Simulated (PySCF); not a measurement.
# How long does HSE06 take for C6H7F3?

C6H7F3 (SMILES C=C=C(C)CC(F)(F)F) has 16 atoms, and is taken here as neutral and with spin multiplicity 1. An NMR calculation at the HSE06/IGLO-II level (240 basis functions) finished in 80 s in PySCF, on 1 thread of an Intel Xeon Platinum 8488C (Sapphire Rapids).

Neighbour distances: C–F 1.34 to 1.35 Å, C–C 1.29 to 1.52 Å, C–H 1.08 to 1.09 Å. NMR calculations, computed with PySCF 2.14.0 (with in-house routines). Settings: density fitting. Each one ran with 1 thread of an Intel Xeon Platinum 8488C (Sapphire Rapids).
- HSE06 (IGLO-II, 240 functions): 80 s; mean C shielding 89.2 ppm, mean H shielding 29.12 ppm, HOMO–LUMO gap 6.81 eV
- PBE0 (pcSseg-1, 188 functions; also field gradients): 45 s; mean C shielding 87.1 ppm, mean H shielding 28.65 ppm, HOMO–LUMO gap 7.62 eV

No ratio is drawn from the two times, since the runs differ in settings.

Each time is the wall time of a single run on a shared host, where other jobs can slow it. Results belong to these settings; their convergence is not shown here.
